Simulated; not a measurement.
# How long does RPA@PBE take for C16H15AuS4?

C16H15AuS4 (SMILES [Au][S]CCCCc1ccc(-c2ccc(-c3cccs3)s2)s1) has 36 atoms, and is taken here as neutral and with spin multiplicity 1. A run at the RPA@PBE/def2-SVP level (403 basis functions) needed 6.5 s, on one NVIDIA H100 GPU and 2 threads of an AMD EPYC 7R13 (Zen 3), building on an earlier run. Every run below took under ten seconds.

Neighbour distances: Au–S 2.26 Å, C–S 1.72 to 1.83 Å, C–C 1.38 to 1.54 Å, C–H 1.09 to 1.11 Å. Single points, computed with an electronic-structure code. Settings: no search from other starts; core potential; started from an earlier run. Each run used one NVIDIA H100 GPU and 2 threads of an AMD EPYC 7R13 (Zen 3).

| Method | Basis | Energy (hartree) | Correlation energy (hartree) | HOMO–LUMO gap (eV) | Dipole (D) | Wall time | Notes |
| --- | --- | --- | --- | --- | --- | --- | --- |
| PBE-D4 | def2-TZVP (774 functions) | −2346.14430 | – | 0.82 | – | 5.5 s | density fitting |
| r²SCAN-D4 | def2-TZVP (774 functions) | −2347.13506 | – | 1.11 | 2.31 | 7.5 s | density fitting; also forces |
| CAM-B3LYP-D4 | def2-TZVP (774 functions) | −2347.18011 | – | 4.31 | – | 5.5 s | density fitting |
| PBE0-D4 | def2-TZVP (774 functions) | −2346.26770 | – | 2.43 | – | 4.8 s | density fitting |
| ωB97X-V | def2-TZVP (774 functions) | −2347.06210 | – | 6.21 | – | 8.5 s | density fitting |
| MP2 | def2-SVP (403 functions) | −2341.55728 | −3.02513 | – | – | 5.5 s | 36 frozen orbitals |
| RPA@PBE | def2-SVP (403 functions) | −2342.99444 | −4.63908 | – | – | 6.5 s | 36 frozen orbitals |

No ratio to PBE-D4/def2-TZVP is drawn for the higher levels, because of different settings or a start from an earlier run.

The RPA@PBE/def2-SVP run was launched with `dft run in.yaml --threads 2 --pin off --events-out ev --progress --plain --max-ram 32768MiB --backend cuda --devices 0, --max-vram 18GiB`.

Each time is the wall time of a single run on a shared host, where other jobs can slow it. Other jobs may have used the GPU too. The program was a development build of December 2026, and later builds may differ in speed. The results hold for the settings shown, and need not be converged.
